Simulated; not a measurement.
Timings for ReNF4: PBE, PBE0 and more

ReNF4 has 6 atoms, and is taken here with a charge of −1 and with spin multiplicity 2. A run at the PBE0-D4/def2-TZVPD level (240 basis functions) finished in 10 s, on 4 threads of an Arm Neoverse V1, building on an earlier run. Every run below took under a minute.

Neighbour distances: Re–F 2.03 Å, Re–N 1.65 Å. Single points, run with an electronic-structure code. Settings: def2-TZVPD (240 functions); unrestricted; no search from other starts; core potential; started from an earlier run. Each one ran with 4 threads of an Arm Neoverse V1.

Method     Energy (hartree)  Wall time
PBE-D4     −532.52582        5.5 s
r²SCAN-D4  −532.75109        12 s
PBE0-D4    −532.42396        10 s

No ratio to PBE-D4 is drawn for r²SCAN-D4 or PBE0-D4, because of a start from an earlier run.

The PBE0-D4 run was launched with:
    dft run in.yaml --threads 4 --pin off --events-out ev --progress --plain --max-ram 3916MiB

Times are wall-clock times, each measured once on a shared host, where other jobs can slow it. The program was a development build of December 2026, and later builds may differ in speed. Results belong to these settings; their convergence is not shown here.
